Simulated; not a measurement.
# Ti15SiO32: results and run times by method

The system is a supercell of composition Ti15SiO32. A run at the HSE06 level (48 atoms, 1×1×1 shifted k mesh) finished in 21 s, on one NVIDIA H100 GPU and 4 threads of an AMD EPYC 7R13 (Zen 3).

Cell: 48 atoms, edges of 9.183, 9.183 and 5.878 Å, angles of 90°, 10.33 Å³ per atom. Single points with forces, populations and analysis of states, computed with an electronic-structure code. Settings: a 1×1×1 shifted k mesh; no spin polarisation; symmetry off. Each one ran with one NVIDIA H100 GPU and 4 threads of an AMD EPYC 7R13 (Zen 3).

| Method | Basis | Gap (eV) | Largest force (eV/Å) | Wall time |
| --- | --- | --- | --- | --- |
| r²SCAN | PAW, 500 eV | 2.67 | 0.136 | 5.5 s |
| HSE06 | PAW, 420 eV | 3.88 | 0.216 | 21 s |

No cost ratio is given, since the runs differ in settings.

The HSE06 run was launched with `dft run in.yaml --threads 4 --pin off --max-ram 42750MiB --runs-dir r --events-out ev --progress --plain --backend cuda --devices 0, --max-vram 37GiB`.

Each time is the wall time of a single run on a shared host, where other jobs can slow it. Other jobs may have used the GPU too. The program was a development build of December 2026, and later builds may differ in speed. Gaps lie between the cell's highest filled and lowest empty level on the k mesh. The 1×1×1 mesh is coarse, and a denser one would cost more. Results belong to these settings; their convergence is not shown here.
